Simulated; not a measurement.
# Timings for CFInSi: r²SCAN, CCSD(T) and more

CFInSi (SMILES F[Si+]=[C][In]) has 4 atoms, and is taken here with a charge of +1 and with spin multiplicity 2. A run at the CCSD(T)/def2-SVP level (72 basis functions) took 42 s, on 1 thread of an Intel Xeon Platinum 8259CL (Cascade Lake). Every run below took under five minutes.

Neighbour distances: In–C 2.46 Å, Si–F 1.60 Å, Si–C 1.84 Å. Single points, computed with an electronic-structure code. Settings: unrestricted; core potential. Each run used 1 thread of an Intel Xeon Platinum 8259CL (Cascade Lake).
- PBE0 (def2-TZVPD, 176 functions; also forces): 1.9 min; energy −617.01695 hartree
- MP2 (def2-TZVPP, 154 functions; 11 frozen orbitals): 1.9 min; energy −615.90070 hartree, correlation energy −0.67694 hartree
- CCSD(T) (def2-SVP, 72 functions; 11 frozen orbitals): 42 s; energy −615.36543 hartree, correlation energy −0.43030 hartree

No ratio to PBE0/def2-TZVPD is drawn for MP2/def2-TZVPP or CCSD(T)/def2-SVP, since the runs differ in settings. ⟨S²⟩ of the unrestricted determinant reaches 1.74, against 0.75 for a pure spin state.

Another geometry was used too. Neighbour distances: In–C 2.65 Å, Si–F 1.57 Å, Si–C 1.72 Å. Single point, computed with an electronic-structure code. Settings: def2-SVP (72 functions); unrestricted; no search from other starts; core potential. r²SCAN-D4 took 4.5 s on 1 thread of an Intel Xeon Platinum 8259CL (Cascade Lake). Result: energy −616.96955 hartree.

The CCSD(T)/def2-SVP run was launched with `dft run input.yaml --threads 1 --pin off --max-ram 2610MiB --events-out events.jsonl --progress --plain --runs-dir runs`.

Times are wall-clock times, each measured once on a host shared with other jobs, which makes it rough. The times of the program are those of a development build of December 2026. Unless noted, its times include a search for a lower state from other starts. Results belong to these settings; their convergence is not shown here.
